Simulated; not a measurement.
# Timings for GaGeO2F: r²SCAN, CCSD(T) and more

GaGeO2F (SMILES [O]=[Ge]([F])[O][Ga]) has 5 atoms, and is taken here as neutral and with spin multiplicity 1. A run at the CCSD(T)/def2-SVP level (106 basis functions) finished in 57 s, on 1 thread of an AMD EPYC (Zen 3). Every run below took under a minute.

Neighbour distances: Ge–F 1.78 Å, Ge–O 1.64 to 1.74 Å, Ga–O 1.92 Å. Single points, run with an electronic-structure code. Each one ran with 1 thread of an AMD EPYC (Zen 3).
- PBE0 (def2-TZVPD, 228 functions; also forces): 42 s; energy −4251.57283 hartree, HOMO–LUMO gap 5.97 eV, dipole 5.44 D
- MP2 (def2-TZVPP, 189 functions; 21 frozen orbitals): 24 s; energy −4249.13169 hartree, correlation energy −1.17167 hartree
- CCSD(T) (def2-SVP, 106 functions; 21 frozen orbitals): 57 s; energy −4248.10945 hartree, correlation energy −0.99219 hartree

No ratio to PBE0/def2-TZVPD is drawn for MP2/def2-TZVPP or CCSD(T)/def2-SVP, since the runs differ in settings.

Another geometry was used too. Neighbour distances: Ge–F 1.74 Å, Ge–O 1.58 to 1.68 Å, Ga–O 1.83 Å. Single point, run with an electronic-structure code. Settings: def2-SVP (106 functions); no search from other starts. r²SCAN-D4 took 7.8 s on 1 thread of an AMD EPYC (Zen 3). Result: energy −4251.38605 hartree, HOMO–LUMO gap 4.39 eV.

The CCSD(T)/def2-SVP run was launched with `dft run input.yaml --threads 1 --pin off --max-ram 2610MiB --events-out events.jsonl --progress --plain --runs-dir runs`.

Times are wall-clock times, each measured once on a shared host, where other jobs can slow it. The times of the program are those of a development build of December 2026. Unless noted, its times include a search for a lower state from other starts. The results hold for the settings shown, and need not be converged.
